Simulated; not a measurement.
# What PBE and r²SCAN cost for Ni3S4

The system is a crystal of composition Ni3S4. A run at the r²SCAN level (14 atoms, 5×5×5 k mesh) took 11 s, on 4 threads of an Intel Xeon Platinum 8488C (Sapphire Rapids). Every run below took under a minute.

Cell: 14 atoms, space group Fd-3m, edges of 6.824 Å, angles of 60°, 16.05 Å³ per atom. Single points with forces and stress, run with an electronic-structure code.

| Method | Basis | k mesh | Gap (eV) | Pressure (GPa) | Largest force (eV/Å) | Net moment (μB) | Wall time | Hardware | Notes |
| --- | --- | --- | --- | --- | --- | --- | --- | --- | --- |
| PBE | PAW, 420 eV | 4×4×4 | none | −5.6 | 2.197 | 0.00 | 44 s | 1 thread, Intel Xeon Platinum 8375C (Ice Lake) | spin-polarised; also populations |
| PBEsol+U | PAW, 420 eV | 3×3×3 | none | −10.0 | 2.061 | 1.60 | 20 s | 2 threads, Arm Neoverse V1 | U = 2.2 eV on Ni; spin-polarised |
| r²SCAN | PAW (an earlier set), 500 eV | 5×5×5 | none | −8.0 | 2.246 | – | 11 s | 4 threads, Intel Xeon Platinum 8488C (Sapphire Rapids) | no spin polarisation |

No ratio to PBE is drawn for r²SCAN, since the runs differ in hardware and settings. The forces show that the atoms are well away from equilibrium.

The r²SCAN run was launched with `dft run input.yaml --threads 4 --pin off --max-ram 10240MiB --backend cpu --events-out ev --progress --plain --runs-dir out`.

Times are wall-clock times, each measured once on a shared host, where other jobs can slow it. The times of the program are those of a development build of December 2026. Some runs may not have reached the lowest state. Results belong to these settings; their convergence is not shown here.
